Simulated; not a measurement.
How long does CCSD(T) take for C5H4F2O?

C5H4F2O (SMILES FCc1occc1F) has 12 atoms, and is taken here as neutral and with spin multiplicity 1. A run at the CCSD(T)/def2-SVP level (132 basis functions) took 23 s, on 4 threads of an Arm Neoverse V2. Every run below took under a minute.

Neighbour distances: C–F 1.32 to 1.38 Å, C–O 1.34 to 1.36 Å, C–C 1.36 to 1.47 Å, C–H 1.09 to 1.10 Å. Single points, run with an electronic-structure code. Each one ran with 4 threads of an Arm Neoverse V2.

Method   Basis                       Energy (hartree)  Correlation energy (hartree)  Wall time  Notes
MP2      def2-TZVPP (304 functions)  −467.06131        −1.51363                      7.2 s      8 frozen orbitals
CCSD(T)  def2-SVP (132 functions)    −466.26441        −1.27111                      23 s       8 frozen orbitals

No ratio is drawn from the two times, since the runs differ in settings.

Another geometry was used too. Neighbour distances: C–F 1.33 to 1.38 Å, C–O 1.34 to 1.35 Å, C–C 1.36 to 1.49 Å, C–H 1.07 to 1.09 Å. Single point, computed with an electronic-structure code. Settings: def2-SVP (132 functions); no search from other starts. r²SCAN-D4 took 1.6 s on 4 threads of an Arm Neoverse V2. Result: energy −467.21700 hartree.

The CCSD(T)/def2-SVP run was launched with:
    dft run input.yaml --threads 4 --pin off --max-ram 7830MiB --events-out events.jsonl --progress --plain --runs-dir runs

Times are wall-clock times, each measured once on a host shared with other jobs, which makes it rough. The times of the program are those of a development build of December 2026. Unless noted, its times include a search for a lower state from other starts. The results hold for the settings shown, and need not be converged.
